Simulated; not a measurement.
# SnSiNH3Cl at 2 levels of theory: results, times and hardware

SnSiNH3Cl (SMILES N.[Si][Sn][Cl]) has 7 atoms, and is taken here as neutral and with spin multiplicity 2. A run at the r²SCAN-D4/def2-SVP level (91 basis functions) finished in 5.7 s, on 2 threads of an AMD EPYC 7R43 (Zen 3). Every run below took under ten seconds.

Neighbour distances: Sn–Cl 2.49 Å, Sn–Si 2.57 Å, N–H 1.01 Å. No bond of normal length joins SnSiCl and NH3, which come within 2.74 Å. Single points, computed with an electronic-structure code. Settings: unrestricted. Each one ran with 2 threads of an AMD EPYC 7R43 (Zen 3).

| Method | Basis | Energy (hartree) | Wall time | Notes |
| --- | --- | --- | --- | --- |
| r²SCAN-D4 | def2-SVP (91 functions) | −1020.25252 | 5.7 s | no search from other starts; core potential |
| HF | STO-3G (53 functions) | −6758.92001 | 6.3 s |  |

No ratio is drawn from the two times, since the runs differ in settings. ⟨S²⟩ of the unrestricted determinant reaches 1.12, against 0.75 for a pure spin state.

The r²SCAN-D4/def2-SVP run was launched with `dft run input.yaml --threads 2 --pin off --max-ram 4350MiB --events-out events.jsonl --progress --plain --runs-dir runs`.

Times are wall-clock times, each measured once on a host shared with other jobs, which makes it rough. The program was a development build of December 2026, and later builds may differ in speed. Unless noted, its times include a search for a lower state from other starts. Results belong to these settings; their convergence is not shown here.
